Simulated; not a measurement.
The cost of calculations on CHAgS

CHAgS has 4 atoms, and is taken here as neutral and with spin multiplicity 1. A run at the CCSD(T)/def2-TZVPP level (143 basis functions) needed 64 s, on 1 thread of an Arm Neoverse V1. Every run below took under five minutes.

Neighbour distances: Ag–C 2.03 Å, C–S 1.55 Å, Ag–H 1.65 Å. Single points, computed with an electronic-structure code. Settings: core potential. Each run used 1 thread of an Arm Neoverse V1.

Method   Basis                       Energy (hartree)  Correlation energy (hartree)  HOMO–LUMO gap (eV)  Dipole (D)  Wall time  Notes
PBE0     def2-TZVPD (132 functions)  −583.64386        –                             3.01                5.86        4.5 s      also forces
CCSD(T)  def2-TZVPP (143 functions)  −583.07751        −1.05426                      –                   –           64 s       6 frozen orbitals

No cost ratio is given, since the runs differ in settings.

Another geometry was used too. Neighbour distances: Ag–C 1.99 Å, C–S 1.53 Å, Ag–H 1.57 Å. Single point, computed with an electronic-structure code. Settings: def2-SVP (68 functions); no search from other starts; core potential. r²SCAN-D4 took 1.8 s on 1 thread of an Arm Neoverse V1. Result: energy −583.62380 hartree.

The CCSD(T)/def2-TZVPP run was launched with:
    dft run input.yaml --threads 1 --pin off --max-ram 2610MiB --events-out events.jsonl --progress --plain --runs-dir runs

Times are wall-clock times, each measured once on a shared host, where other jobs can slow it. The times of the program are those of a development build of December 2026. Unless noted, its times include a search for a lower state from other starts. Results belong to these settings; their convergence is not shown here.
